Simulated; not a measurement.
How long does CCSD(T) take for C4H4F4?

C4H4F4 (SMILES FC(F)C=CC(F)F) has 12 atoms, and is taken here as neutral and with spin multiplicity 1. A run at the CCSD(T)/def2-SVP level (132 basis functions) finished in 30 s, on 4 threads of an Arm Neoverse V2. Every run below took under a minute.

Neighbour distances: C–F 1.36 Å, C–C 1.32 to 1.50 Å, C–H 1.08 to 1.09 Å. Single points, run with an electronic-structure code. Hardware for each run: 4 threads of an Arm Neoverse V2.

Method        Basis                       Energy (hartree)  Correlation energy (hartree)  HOMO–LUMO gap (eV)  Dipole (D)  Wall time  Notes
BLYP-D4       def2-TZVPP (304 functions)  −554.33840        –                             5.22                –           3.1 s
revPBE-D4     def2-TZVPP (304 functions)  −554.25938        –                             5.26                –           2.7 s
B97M-V        def2-TZVPP (304 functions)  −554.27425        –                             5.72                –           13 s
r²SCAN-D4     def2-TZVPP (304 functions)  −554.16329        –                             5.65                1.51        7.0 s      also forces
CAM-B3LYP-D4  def2-TZVPP (304 functions)  −554.25394        –                             9.96                –           4.9 s
HSE06-D4      def2-TZVPP (304 functions)  −553.83251        –                             6.65                –           4.7 s
PBE0-D4       def2-TZVPP (304 functions)  −553.85746        –                             7.44                –           4.4 s
PBE-QIDH      def2-TZVPP (304 functions)  −553.77682        –                             –                   –           11 s       8 frozen orbitals
MP2           def2-TZVPP (304 functions)  −553.39516        −1.62840                      –                   –           7.5 s      8 frozen orbitals
RPA@PBE       def2-TZVPP (304 functions)  −554.17135        −2.49935                      –                   –           10 s       8 frozen orbitals
CCSD(T)       def2-SVP (132 functions)    −552.42354        −1.33008                      –                   –           30 s       8 frozen orbitals

With matching settings and hardware, PBE-QIDH/def2-TZVPP took about 3.4 times as long as BLYP-D4/def2-TZVPP, MP2/def2-TZVPP about 2.5 times and RPA@PBE/def2-TZVPP about 3.3 times. No ratio to BLYP-D4/def2-TZVPP is drawn for r²SCAN-D4/def2-TZVPP or CCSD(T)/def2-SVP, since the runs differ in settings.

The CCSD(T)/def2-SVP run was launched with:
    dft run in.yaml --threads 4 --pin off --events-out ev --progress --plain --max-ram 11315MiB

Each time is the wall time of a single run on a host shared with other jobs, which makes it rough. The times of the program are those of a development build of December 2026. Unless noted, its times include a search for a lower state from other starts. Results belong to these settings; their convergence is not shown here.
